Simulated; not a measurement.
# CH7BFNOSi: results and run times by method

CH7BFNOSi (SMILES NC(F)([SiH3])BO) has 13 atoms, and is taken here as neutral and with spin multiplicity 1. A run at the CCSD(T)/def2-TZVPP level (295 basis functions) took 3.6 s, on one NVIDIA H100 GPU and 2 threads of an AMD EPYC 7R13 (Zen 3).

Neighbour distances include: Si–C 1.92 Å, C–F 1.43 Å, C–N 1.41 Å, B–O 1.35 Å. Single points, run with an electronic-structure code. Hardware for each run: one NVIDIA H100 GPU and 2 threads of an AMD EPYC 7R13 (Zen 3).

| Method | Basis | Energy (hartree) | Correlation energy (hartree) | HOMO–LUMO gap (eV) | Dipole (D) | Wall time | Notes |
| --- | --- | --- | --- | --- | --- | --- | --- |
| PBE-D4 | def2-TZVPP (295 functions) | −586.16815 | – | 4.57 | 1.84 | 2.6 s | also forces |
| r²SCAN-D4 | def2-TZVPP (295 functions) | −586.47383 | – | 5.18 | 1.90 | 3.4 s | also forces |
| B3LYP-D4 | def2-TZVPP (295 functions) | −586.69713 | – | 6.51 | 1.97 | 2.1 s | also forces |
| PBE0-D4 | def2-TZVPP (295 functions) | −586.20962 | – | 6.96 | – | 1.9 s |  |
| ωB97X-V | def2-TZVPP (295 functions) | −586.51193 | – | 11.50 | – | 2.2 s |  |
| B2PLYP | def2-TZVPP (295 functions) | −586.31957 | – | – | – | 2.5 s | 10 frozen orbitals |
| MP2 | def2-QZVPP (565 functions) | −585.68529 | −1.18154 | – | – | 3.6 s | 10 frozen orbitals |
| CCSD(T) | def2-TZVPP (295 functions) | −585.66269 | −1.18142 | – | – | 3.6 s | 10 frozen orbitals |

No ratio to PBE-D4/def2-TZVPP is drawn for the higher levels, because of different settings or a GPU on a shared host.

The CCSD(T)/def2-TZVPP run was launched with `dft run in.yaml --threads 2 --pin off --events-out ev --progress --plain --max-ram 22528MiB --backend cuda --devices 0, --max-vram 18GiB`.

Each time is the wall time of a single run on a host shared with other jobs, which makes it rough. Other jobs may have used the GPU too. The times of the program are those of a development build of December 2026. Unless noted, its times include a search for a lower state from other starts. The results hold for the settings shown, and need not be converged.
